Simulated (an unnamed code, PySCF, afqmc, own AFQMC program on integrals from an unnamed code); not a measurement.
The cost of calculations on CH2N

CH2N has 4 atoms, and is taken here with a charge of +1 and with spin multiplicity 1. A run at the CCSD(T)/def2-QZVPP level (174 basis functions) finished in 13 s in the unnamed code, on 1 thread of an Arm Neoverse V2.

Neighbour distances: C–N 1.23 Å, N–H 1.02 Å, C–H 1.10 Å. Single points, run with the unnamed code.

Method          Basis                       Energy (hartree)  Correlation energy (hartree)  Wall time  Hardware                                           Notes
BLYP            cc-pVDZ (38 functions)      −93.63034         –                             0.45 s     1 thread, AMD EPYC 9B14                            unrestricted
PBE             cc-pVDZ (38 functions)      −93.53913         –                             0.45 s     1 thread, AMD EPYC 9B14                            unrestricted
B97M-V          cc-pVDZ (38 functions)      −93.64064         –                             1.6 s      1 thread, AMD EPYC 9B14                            unrestricted
r²SCAN          cc-pVDZ (38 functions)      −93.59367         –                             0.75 s     1 thread, Intel Xeon 6975P-C (Granite Rapids)      unrestricted
HF              cc-pVDZ (38 functions)      −93.10057         –                             0.24 s     1 thread, AMD EPYC 9B14                            unrestricted
B3LYP           cc-pVDZ (38 functions)      −93.64865         –                             0.51 s     1 thread, AMD EPYC 9B14                            unrestricted
PBE0            cc-pVDZ (38 functions)      −93.53370         –                             0.42 s     1 thread, Intel Xeon 6975P-C (Granite Rapids)      unrestricted
ωB97M-V         cc-pVDZ (38 functions)      −93.61245         –                             1.1 s      1 thread, Intel Xeon 6975P-C (Granite Rapids)      unrestricted
B2PLYP          cc-pVDZ (38 functions)      −93.56469         –                             1.2 s      1 thread, AMD EPYC 9B14                            2 frozen orbitals; unrestricted
MP2             6-31G* (34 functions)       −93.32680         −0.23836                      0.33 s     1 thread, AMD EPYC 9B14                            2 frozen orbitals; unrestricted
RPA@PBE         cc-pVDZ (38 functions)      −93.53727         −0.46787                      0.78 s     1 thread, AMD EPYC 9B14                            2 frozen orbitals; unrestricted
SC-NEVPT2(6,6)  cc-pVDZ (38 functions)      −93.38281         –                             0.36 s     1 thread, AMD EPYC 9B14                            frozen core
CCSD(T)         cc-pVDZ (38 functions)      −93.41793         −0.33109                      0.57 s     1 thread, AMD EPYC 9B14                            2 frozen orbitals; also forces
CCSD(T)         def2-TZVPP (90 functions)   −93.50090         −0.38720                      1.7 s      1 × NVIDIA H100 + 1 thread, AMD EPYC 7R13 (Zen 3)  2 frozen orbitals
CCSD(T)         def2-QZVPP (174 functions)  −93.52349         −0.40590                      13 s       1 thread, Arm Neoverse V2                          2 frozen orbitals
CCSDT(Q)        cc-pVDZ (38 functions)      −93.42002         −0.33318                      2.8 s      1 thread, AMD EPYC 9B14                            2 frozen orbitals
CCSDTQ          STO-3G (12 functions)       −92.11729         −0.20222                      2.0 s      1 thread, AMD EPYC 9B14                            2 frozen orbitals; no search from other starts; also forces

No ratio to PBE/cc-pVDZ is drawn for the higher levels, because of different hardware or settings or searches for a lower state. ⟨S²⟩ of the unrestricted determinant reaches 0.68, against 0.00 for a pure spin state. CCSDT(Q)/cc-pVDZ lies 2.09 millihartree below CCSD(T)/cc-pVDZ.

Neighbour distances at the start: C–N 1.13 Å, N–H 1.01 Å, C–H 1.08 Å. Geometry optimisations, run with the unnamed code.

Method     Basis                      Energy (hartree)  Correlation energy (hartree)  Wall time  Hardware                          Notes
PBE-D4     def2-TZVPP (90 functions)  −93.62820         –                             4.3 s      2 threads, Arm Neoverse N1
r²SCAN-D4  def2-TZVPP (90 functions)  −93.68596         –                             7.1 s      2 threads, Arm Neoverse N1
B3LYP-D4   def2-TZVPP (90 functions)  −93.74699         –                             3.9 s      2 threads, Arm Neoverse N1
B2PLYP     def2-TZVPP (90 functions)  −93.67306         –                             14 s       2 threads, Arm Neoverse N1        2 frozen orbitals
MP2        def2-TZVPP (90 functions)  −93.53448         −0.33677                      9.9 s      1 thread, Arm Neoverse N1         2 frozen orbitals
CCSD(T)    cc-pV(T+d)Z                −93.55708         −0.36223                      32 s       2 threads, AMD EPYC 7R43 (Zen 3)  2 frozen orbitals

No ratio to PBE-D4/def2-TZVPP is drawn for the higher levels, because of different hardware or settings or possibly different numbers of steps.

Neighbour distances: C–N 1.23 Å, N–H 1.02 Å, C–H 1.10 Å. Single point, computed with afqmc (an in-house AFQMC program). Settings: cc-pVDZ (38 functions); 10 correlated electrons; integrals made beforehand. AFQMC/CISD (phaseless, with the CISD trial state; statistical error 1.08 millihartree) result: energy −93.41768 hartree.

Another geometry was used too. Neighbour distances: C–N 1.14 Å, N–H 1.02 Å, C–H 1.10 Å. Single points, computed with PySCF 2.14.0 (with in-house routines). Each one ran with 1 thread of an Arm Neoverse V2.

Method         Basis                            Energy (hartree)  Correlation energy (hartree)  HOMO–LUMO gap (eV)  Notes
PBE-D3(BJ)     ma-def2-TZVP (82 functions)      −93.62764         –                             8.66                density fitting
r²SCAN-D3(BJ)  ma-def2-TZVP (82 functions)      −93.68478         –                             9.29                density fitting
HF             jun-cc-pV(T+d)Z (106 functions)  −93.19494         –                             19.06               density fitting
B3LYP-D3(BJ)   ma-def2-TZVP (82 functions)      −93.74648         –                             10.79               density fitting
MP2            jun-cc-pV(T+d)Z (106 functions)  −93.53328         −0.33831                      –                   2 frozen orbitals
CCSD(T)        jun-cc-pV(T+d)Z (106 functions)  −93.55797         −0.36300                      –                   2 frozen orbitals

No ratio to PBE-D3(BJ)/ma-def2-TZVP is drawn for the higher levels, because of different settings or a very short run. MP2/jun-cc-pV(T+d)Z gives 93 % of the correlation energy of CCSD(T)/jun-cc-pV(T+d)Z.

The CCSD(T)/def2-QZVPP run was launched with:
    dft run in.yaml --threads 1 --pin off --events-out ev --progress --plain --max-ram 2393MiB

Times are wall-clock times, each measured once on a shared host, where other jobs can slow it. Other jobs may have used the GPU too. The unnamed code was a development build of December 2026, and later builds may differ in speed. Unless noted, its times include a search for a lower state from other starts. Results belong to these settings; their convergence is not shown here.
